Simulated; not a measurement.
# What HF and r²SCAN cost for C3H2Be

C3H2Be has 6 atoms, and is taken here as neutral and with spin multiplicity 1. A run at the r²SCAN-D4/def2-SVP level (61 basis functions) needed 2.0 s, on 1 thread of an Intel Xeon at 2.5 GHz (Skylake/Cascade Lake). Every run below took under ten seconds.

Neighbour distances: C–C 1.36 to 1.46 Å, Be–C 1.68 Å, C–H 1.07 Å, Be–H 1.27 Å. Single points, run with an electronic-structure code. Each one ran with 1 thread of an Intel Xeon at 2.5 GHz (Skylake/Cascade Lake).
- r²SCAN-D4 (def2-SVP, 61 functions; no search from other starts): 2.0 s; energy −129.90902 hartree
- HF (STO-3G, 22 functions): 0.31 s; energy −127.62561 hartree

No ratio is drawn from the two times, since the runs differ in settings.

The r²SCAN-D4/def2-SVP run was launched with `dft run input.yaml --threads 1 --pin off --max-ram 2610MiB --events-out events.jsonl --progress --plain --runs-dir runs`.

Times are wall-clock times, each measured once on a shared host, where other jobs can slow it. The program was a development build of December 2026, and later builds may differ in speed. Unless noted, its times include a search for a lower state from other starts. Results belong to these settings; their convergence is not shown here.
